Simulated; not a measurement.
KHgF3 at 2 levels of theory: results, times and hardware

The system is a crystal of composition KHgF3. A relaxation of cell and atoms at the r²SCAN level (10 atoms, 3×3×4 k mesh) needed 2.0 min, on 1 thread of an Arm Neoverse V1. Every run below took under five minutes.

Starting cell: 10 atoms, space group P6_3/mmc, edges of 6.329, 6.329 and 5.407 Å, angles of 90°, 90° and 120°, 18.76 Å³ per atom. Relaxations of cell and atoms, run with an electronic-structure code. Settings: a 3×3×4 k mesh; no spin polarisation.

Method  Basis        Relaxed volume (Å³/atom)  Gap (eV)  Wall time  Hardware
PBE     PAW, 420 eV  20.30                     2.17      55 s       1 thread, Arm Neoverse V2
r²SCAN  PAW, 500 eV  18.70                     2.63      2.0 min    1 thread, Arm Neoverse V1

No cost ratio is given, since the runs differ in hardware and settings.

The r²SCAN run was launched with:
    dft run input.yaml --threads 1 --pin off --max-ram 3072MiB --backend cpu --events-out ev --progress --plain --runs-dir out

Times are wall-clock times, each measured once on a shared host, where other jobs can slow it. The program was a development build of December 2026, and later builds may differ in speed. Gaps are read on the k mesh, which can miss the band edges. The results hold for the settings shown, and need not be converged.
